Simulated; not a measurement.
# C4H10P2Si at 2 levels of theory: results, times and hardware

C4H10P2Si (SMILES CCC#C[SiH](P)P) has 17 atoms, and is taken here as neutral and with spin multiplicity 1. A run at the r²SCAN-D4/def2-SVP level (160 basis functions) needed 2.7 s, on 4 threads of an Arm Neoverse V1.

Neighbour distances include: Si–P 2.26 Å, Si–C 1.85 Å, C–C 1.21 to 1.53 Å, P–H 1.38 Å. Single points, run with an electronic-structure code. Hardware for each run: 4 threads of an Arm Neoverse V1.
- r²SCAN-D4 (def2-SVP, 160 functions; no search from other starts): 2.7 s; energy −1130.00449 hartree
- HF (STO-3G, 57 functions): 0.26 s; energy −1114.84924 hartree

No cost ratio is given, since the runs differ in settings.

The r²SCAN-D4/def2-SVP run was launched with `dft run input.yaml --threads 4 --pin off --max-ram 7830MiB --events-out events.jsonl --progress --plain --runs-dir runs`.

Each time is the wall time of a single run on a shared host, where other jobs can slow it. The program was a development build of December 2026, and later builds may differ in speed. Unless noted, its times include a search for a lower state from other starts. The results hold for the settings shown, and need not be converged.
